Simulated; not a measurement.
# What HF and r²SCAN cost for CH4AlFOSn

CH4AlFOSn has 9 atoms, and is taken here as neutral and with spin multiplicity 1. A run at the r²SCAN-D4/def2-SVP level (106 basis functions) finished in 1.1 s, on 2 threads of an Intel Xeon 6975P-C (Granite Rapids). Every run below took under ten seconds.

Neighbour distances include: Al–Sn 2.67 Å, Sn–O 2.33 Å, Al–F 1.66 Å, C–O 1.16 Å. No bond of normal length joins CH2AlFOSn, H and H, which come within 0.82 Å. Single points, run with an electronic-structure code. Each one ran with 2 threads of an Intel Xeon 6975P-C (Granite Rapids).
- r²SCAN-D4 (def2-SVP, 106 functions; no search from other starts; core potential): 1.1 s; energy −671.96955 hartree, HOMO–LUMO gap 2.98 eV
- HF (STO-3G, 55 functions): 0.36 s; energy −6413.77445 hartree

No cost ratio is given, since the runs differ in settings.

The r²SCAN-D4/def2-SVP run was launched with `dft run input.yaml --threads 2 --pin off --max-ram 4350MiB --events-out events.jsonl --progress --plain --runs-dir runs`.

Times are wall-clock times, each measured once on a host shared with other jobs, which makes it rough. The program was a development build of December 2026, and later builds may differ in speed. Unless noted, its times include a search for a lower state from other starts. Results belong to these settings; their convergence is not shown here.
